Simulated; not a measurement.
# What PBE and CCSD(T) cost for As2Te2

As2Te2 has 4 atoms, and is taken here as neutral and with spin multiplicity 1. A run at the CCSD(T)/def2-SVP level (116 basis functions) finished in 17 s, on 4 threads of an Arm Neoverse V1, building on an earlier run. Every run below took under a minute.

Neighbour distances: As–Te 2.40 to 2.83 Å, As–As 2.26 Å. Single points, run with an electronic-structure code. Settings: no search from other starts; core potential; started from an earlier run. Each run used 4 threads of an Arm Neoverse V1.

| Method | Basis | Energy (hartree) | Correlation energy (hartree) | HOMO–LUMO gap (eV) | Dipole (D) | Wall time | Notes |
| --- | --- | --- | --- | --- | --- | --- | --- |
| PBE-D4 | def2-TZVP (196 functions) | −5007.18683 | – | 0.99 | 0.59 | 2.6 s | also forces |
| revPBE-D4 | def2-TZVP (196 functions) | −5007.60617 | – | 1.03 | – | 2.0 s |  |
| r²SCAN-D4 | def2-TZVP (196 functions) | −5008.04115 | – | 1.25 | – | 4.7 s |  |
| LC-ωPBE | def2-TZVP (196 functions) | −5007.25253 | – | 6.38 | – | 3.7 s |  |
| PBE0-D4 | def2-TZVP (196 functions) | −5007.33047 | – | 2.52 | – | 4.5 s |  |
| CCSD(T) | def2-SVP (116 functions) | −5002.56464 | −0.73436 | – | – | 17 s | 26 frozen orbitals |

No ratio to PBE-D4/def2-TZVP is drawn for the higher levels, since the runs differ in settings.

The CCSD(T)/def2-SVP run was launched with `dft run in.yaml --threads 4 --pin off --events-out ev --progress --plain --max-ram 4787MiB`.

Each time is the wall time of a single run on a shared host, where other jobs can slow it. The times of the program are those of a development build of December 2026. Results belong to these settings; their convergence is not shown here.
